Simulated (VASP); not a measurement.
Timings for CoCdCl4: PBE and r²SCAN

The system is a crystal of composition CoCdCl4. A run at the r²SCAN level (6 atoms, 8×8×8 k mesh) finished in 20 min in VASP, with 1 MPI rank on an Intel Xeon.

Cell: 6 atoms, space group P-43m, edges of 5.512 Å, angles of 90°, 27.91 Å³ per atom. Single points with forces, stress and populations, run with VASP 6.6.1. Settings: an 8×8×8 k mesh; spin-polarised.

Method  Basis                     Gap (eV)  Pressure (GPa)  Largest force (eV/Å)  Net moment (μB)  Wall time  Hardware
PBE     PAW (Cd, Cl, Co), 600 eV  0.51      0.1             0.046                 3.00             7.6 min    1 MPI rank, AMD EPYC (Zen 5)
r²SCAN  PAW (Cd, Cl, Co), 660 eV  1.52      −0.9            0.078                 3.00             20 min     1 MPI rank, Intel Xeon

No cost ratio is given, since the runs differ in hardware and settings. The time of r²SCAN includes a first step with PBE, which took 8.0 min.

Each step of the r²SCAN run was launched with:
    mpirun -np 1 vasp_std > vasp.out

Times are wall-clock times, each measured once on a shared host, where other jobs can slow it. Gaps are read on the k mesh, which can miss the band edges. The results hold for the settings shown, and need not be converged.
